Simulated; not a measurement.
# What PBE and CCSD(T) cost for CNSi

CNSi has 3 atoms, and is taken here with a charge of +1 and with spin multiplicity 5, which need not be its ground state. A run at the CCSD(T)/def2-QZVPP level (184 basis functions) took 28 s, on 4 threads of an Intel Xeon Platinum 8259CL (Cascade Lake). Every run below took under a minute.

Neighbour distances: Si–N 1.71 Å, C–N 1.18 Å. Single points, computed with an electronic-structure code.

| Method | Basis | Energy (hartree) | Correlation energy (hartree) | Wall time | Hardware | Notes |
| --- | --- | --- | --- | --- | --- | --- |
| PBE | cc-pVDZ (46 functions) | −381.49189 | – | 0.87 s | 1 thread, Arm Neoverse V2 | unrestricted |
| r²SCAN | cc-pVDZ (46 functions) | −381.68550 | – | 1.8 s | 1 thread, Arm Neoverse V2 | unrestricted |
| HF | cc-pVDZ (46 functions) | −380.76186 | – | 0.54 s | 1 thread, Arm Neoverse V2 | unrestricted |
| B3LYP | cc-pVDZ (46 functions) | −381.75239 | – | 1.0 s | 1 thread, Arm Neoverse V2 | unrestricted |
| HSE06 | cc-pVDZ (46 functions) | −381.50529 | – | 1.3 s | 1 thread, Arm Neoverse V2 | unrestricted |
| ωB97M-V | cc-pVDZ (46 functions) | −381.68619 | – | 4.4 s | 1 thread, Arm Neoverse V2 | unrestricted |
| B2PLYP | cc-pVDZ (46 functions) | −381.53089 | – | 2.0 s | 1 thread, Arm Neoverse V2 | 7 frozen orbitals; unrestricted |
| MP2 | cc-pVDZ (46 functions) | −380.99895 | −0.23709 | 0.72 s | 1 thread, Arm Neoverse V2 | 7 frozen orbitals; unrestricted; also forces |
| RPA@PBE | cc-pVDZ (46 functions) | −381.17171 | −0.45489 | 2.1 s | 1 thread, Arm Neoverse V2 | 7 frozen orbitals; unrestricted |
| FIC-NEVPT4(SD)(6,6) | STO-3G (19 functions) | −376.46626 | – | 1.3 s | 1 thread, Arm Neoverse V2 | restricted open-shell |
| CCSD(T) | cc-pVDZ (46 functions) | −381.04856 | −0.28670 | 2.3 s | 1 thread, Arm Neoverse V2 | 7 frozen orbitals; unrestricted |
| CCSD(T) | cc-pVTZ (94 functions) | −381.14674 | −0.34813 | 55 s | 1 × NVIDIA H100 + 2 threads, AMD EPYC 7R13 (Zen 3) | 7 frozen orbitals; unrestricted; also forces |
| CCSD(T) | def2-QZVPP (184 functions) | −381.17843 | −0.36786 | 28 s | 4 threads, Intel Xeon Platinum 8259CL (Cascade Lake) | 7 frozen orbitals; unrestricted |
| CCSDT(Q) | cc-pVDZ (46 functions) | −381.05188 | −0.29002 | 24 s | 1 thread, Arm Neoverse V2 | 7 frozen orbitals; unrestricted |

No ratio to PBE/cc-pVDZ is drawn for the higher levels, because of different hardware or settings or searches for a lower state. ⟨S²⟩ of the unrestricted determinant reaches 6.42, against 6.00 for a pure spin state. CCSDT(Q)/cc-pVDZ lies 3.32 millihartree below CCSD(T)/cc-pVDZ. The T1 diagnostic reaches 0.055, so coupled cluster is less dependable here than usual.

The CCSD(T)/def2-QZVPP run was launched with `dft run in.yaml --threads 4 --pin off --events-out ev --progress --plain --max-ram 9574MiB`.

Times are wall-clock times, each measured once on a shared host, where other jobs can slow it. Other jobs may have used the GPU too. The program was a development build of December 2026, and later builds may differ in speed. Unless noted, its times include a search for a lower state from other starts. Results belong to these settings; their convergence is not shown here.
